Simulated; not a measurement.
Si2H2SO: results and run times by method

Si2H2SO (SMILES O=[SiH]S#[SiH]) has 6 atoms, and is taken here as neutral and with spin multiplicity 1. A run at the r²SCAN-D4/def2-SVP level (78 basis functions) finished in 1.3 s, on 2 threads of an Intel Xeon Platinum 8488C (Sapphire Rapids).

Neighbour distances: Si–S 2.11 to 2.22 Å, Si–O 1.51 Å, Si–H 1.44 to 1.48 Å. Single points, computed with an electronic-structure code. Each run used 2 threads of an Intel Xeon Platinum 8488C (Sapphire Rapids).

Method     Basis                    Energy (hartree)  Wall time  Notes
r²SCAN-D4  def2-SVP (78 functions)  −1053.11009       1.3 s      no search from other starts
HF         STO-3G (34 functions)    −1039.28553       0.24 s

No ratio is drawn from the two times, since the runs differ in settings.

The r²SCAN-D4/def2-SVP run was launched with:
    dft run input.yaml --threads 2 --pin off --max-ram 4350MiB --events-out events.jsonl --progress --plain --runs-dir runs

Each time is the wall time of a single run on a host shared with other jobs, which makes it rough. The program was a development build of December 2026, and later builds may differ in speed. Unless noted, its times include a search for a lower state from other starts. Results belong to these settings; their convergence is not shown here.
